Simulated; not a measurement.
# What HF and r²SCAN cost for CBF3Ga

CBF3Ga has 6 atoms, and is taken here with a charge of +1 and with spin multiplicity 1. A run at the r²SCAN-D4/def2-SVP level (102 basis functions) finished in 2.0 s, on 1 thread of an Intel Xeon 6975P-C (Granite Rapids).

Neighbour distances: C–F 1.38 Å, B–F 1.26 Å, B–C 1.40 Å. No bond of normal length joins CBF3 and Ga, which come within 2.55 Å. Single points, run with an electronic-structure code. Each one ran with 1 thread of an Intel Xeon 6975P-C (Granite Rapids).

| Method | Basis | Energy (hartree) | HOMO–LUMO gap (eV) | Wall time | Notes |
| --- | --- | --- | --- | --- | --- |
| r²SCAN-D4 | def2-SVP (102 functions) | −2286.33210 | 2.21 | 2.0 s | no search from other starts |
| HF | STO-3G (43 functions) | −2256.51212 | – | 1.4 s |  |

No cost ratio is given, since the runs differ in settings.

The r²SCAN-D4/def2-SVP run was launched with `dft run input.yaml --threads 1 --pin off --max-ram 2610MiB --events-out events.jsonl --progress --plain --runs-dir runs`.

Times are wall-clock times, each measured once on a shared host, where other jobs can slow it. The times of the program are those of a development build of December 2026. Unless noted, its times include a search for a lower state from other starts. The results hold for the settings shown, and need not be converged.
